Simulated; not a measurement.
How long does HSE06 take for Al47BO72?

The system is a supercell of composition Al47BO72 with a charge of −1 per cell. A run at the HSE06 level (120 atoms, 1×1×1 k mesh) took 76 s, on one NVIDIA H100 GPU and 4 threads of an AMD EPYC 7R13 (Zen 3). Every run below took under five minutes.

Cell: 120 atoms, edges of 9.548, 9.548 and 13.014 Å, angles of 90°, 90° and 120°, 8.56 Å³ per atom. Single points with forces, populations and analysis of states, run with an electronic-structure code. Settings: spin-polarised.

Method  Basis        k mesh         Gap (eV)  Largest force (eV/Å)  Net moment (μB)  Wall time  Hardware                                            Notes
PBE     PAW, 420 eV  1×1×1 shifted  1.42      0.064                 1.00             10 s       1 × NVIDIA H100 + 4 threads, AMD EPYC 7R13 (Zen 3)  symmetry off
PBEsol  PAW, 420 eV  1×1×1          0.58      0.339                 1.00             8.1 s      1 × NVIDIA H100 + 4 threads, AMD EPYC 7R13 (Zen 3)
r²SCAN  PAW, 500 eV  1×1×1 shifted  2.22      0.295                 1.00             6.9 s      1 × NVIDIA GB200 + 8 threads, Arm Neoverse V2       symmetry off
HSE06   PAW, 420 eV  1×1×1          1.94      0.126                 1.00             76 s       1 × NVIDIA H100 + 4 threads, AMD EPYC 7R13 (Zen 3)

No ratio to PBE is drawn for r²SCAN or HSE06, since the runs differ in hardware or settings. From PBEsol to HSE06 the gap goes from 0.58 to 1.94 eV.

The HSE06 run was launched with:
    dft run in.yaml --threads 4 --pin off --max-ram 61750MiB --runs-dir r --events-out ev --progress --plain --backend cuda --devices 0, --max-vram 37GiB

Times are wall-clock times, each measured once on a host shared with other jobs, which makes it rough. Other jobs may have used the GPU too. The program was a development build of December 2026, and later builds may differ in speed. With spin, its times can include a search for a lower state. Gaps lie between the cell's highest filled and lowest empty level on the k mesh. The 1×1×1 mesh is coarse, and a denser one would cost more. The results hold for the settings shown, and need not be converged.
